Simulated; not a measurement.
# How long does full CI take for LiAsH?

LiAsH has 3 atoms, and is taken here with a charge of +1 and with spin multiplicity 5, which need not be its ground state. A run at the full CI/6-31G level (40 basis functions) finished in 20 s, on 1 thread of an Arm Neoverse V1. Every run below took under a minute.

Neighbour distances: As–H 1.54 Å. No bond of normal length joins AsH and Li, which come within 3.55 Å. Single points, run with an electronic-structure code. Settings: 6-31G (40 functions). Each one ran with 1 thread of an Arm Neoverse V1.

| Method | Energy (hartree) | Correlation energy (hartree) | Wall time | Notes |
| --- | --- | --- | --- | --- |
| BLYP | −2243.19069 | – | 1.4 s | unrestricted |
| PBE | −2242.78806 | – | 1.2 s | unrestricted |
| r²SCAN | −2243.13069 | – | 3.1 s | unrestricted; also forces |
| HF | −2241.48304 | – | 0.45 s | unrestricted |
| B3LYP | −2243.19609 | – | 1.5 s | unrestricted |
| PBE0 | −2242.86431 | – | 1.8 s | unrestricted; also forces |
| ωB97M-V | −2243.00884 | – | 9.0 s | unrestricted; also forces |
| PBE-QIDH | −2242.47224 | – | 1.9 s | 15 frozen orbitals; unrestricted |
| RPA@PBE | −2241.54591 | −0.07560 | 1.7 s | 15 frozen orbitals; unrestricted |
| MRCISD+Q(4,7) | −2241.51768 | – | 7.5 s | frozen core; restricted open-shell |
| CCSD(T) | −2241.51719 | −0.03415 | 1.8 s | 15 frozen orbitals; unrestricted; also forces |
| CCSDT(Q) | −2241.51733 | −0.03428 | 3.2 s | 15 frozen orbitals; unrestricted |
| full CI | −2241.51716 | – | 20 s | 15 frozen orbitals; restricted open-shell |

No ratio to PBE is drawn for the higher levels, because of different settings or searches for a lower state. CCSDT(Q) lies 0.14 millihartree below CCSD(T).

The full CI run was launched with `dft run in.yaml --threads 1 --pin off --events-out ev --progress --plain --max-ram 2393MiB`.

Times are wall-clock times, each measured once on a shared host, where other jobs can slow it. The program was a development build of December 2026, and later builds may differ in speed. Unless noted, its times include a search for a lower state from other starts. Results belong to these settings; their convergence is not shown here.
